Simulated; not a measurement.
The cost of calculations on C2H9BO

C2H9BO has 13 atoms, and is taken here as neutral and with spin multiplicity 1. A run at the CCSD(T)/def2-TZVPP level (250 basis functions) needed 1.8 min, on 4 threads of an Arm Neoverse V1. Every run below took under five minutes.

Neighbour distances include: B–O 1.76 Å, B–C 1.59 to 1.60 Å, O–H 0.96 to 0.97 Å, C–H 1.09 to 1.10 Å. The geometry need not be a minimum. Single points, computed with an electronic-structure code. Each one ran with 4 threads of an Arm Neoverse V1.

Method     Basis                       Energy (hartree)  Correlation energy (hartree)  HOMO–LUMO gap (eV)  Wall time  Notes
LDA        def2-TZVPP (250 functions)  −180.15738        –                             –                   1.1 s
PBE-D4     def2-TZVPP (250 functions)  −181.53919        –                             –                   1.6 s
B97M-V     def2-TZVPP (250 functions)  −181.77186        –                             –                   6.5 s
r²SCAN-D4  def2-TZVPP (250 functions)  −181.67449        –                             –                   3.0 s
HF         STO-3G (29 functions)       −178.27397        –                             –                   0.10 s
B3LYP-D4   def2-TZVPP (250 functions)  −181.80939        –                             –                   2.0 s
PBE0-D4    def2-TZVPP (250 functions)  −181.56646        –                             7.64                2.2 s
ωB97M-V    def2-TZVPP (250 functions)  −181.68193        –                             –                   6.5 s
PBE-QIDH   def2-TZVPP (250 functions)  −181.53979        –                             –                   4.1 s      4 frozen orbitals
MP2        def2-QZVPP (498 functions)  −181.39294        −0.79032                      –                   26 s       4 frozen orbitals
RPA@PBE    def2-TZVPP (250 functions)  −181.79930        −1.24386                      –                   4.4 s      4 frozen orbitals
CCSD(T)    def2-TZVPP (250 functions)  −181.40675        −0.81289                      –                   1.8 min    4 frozen orbitals

At the same numerical settings on the same kind of machine, PBE-QIDH/def2-TZVPP took about 2.5 times as long as PBE-D4/def2-TZVPP, RPA@PBE/def2-TZVPP about 2.7 times and CCSD(T)/def2-TZVPP about 65 times. No ratio to PBE-D4/def2-TZVPP is drawn for MP2/def2-QZVPP, since the runs differ in settings.

The CCSD(T)/def2-TZVPP run was launched with:
    dft run in.yaml --threads 4 --pin off --events-out ev --progress --plain --max-ram 9574MiB

Each time is the wall time of a single run on a host shared with other jobs, which makes it rough. The program was a development build of December 2026, and later builds may differ in speed. Unless noted, its times include a search for a lower state from other starts. The results hold for the settings shown, and need not be converged.
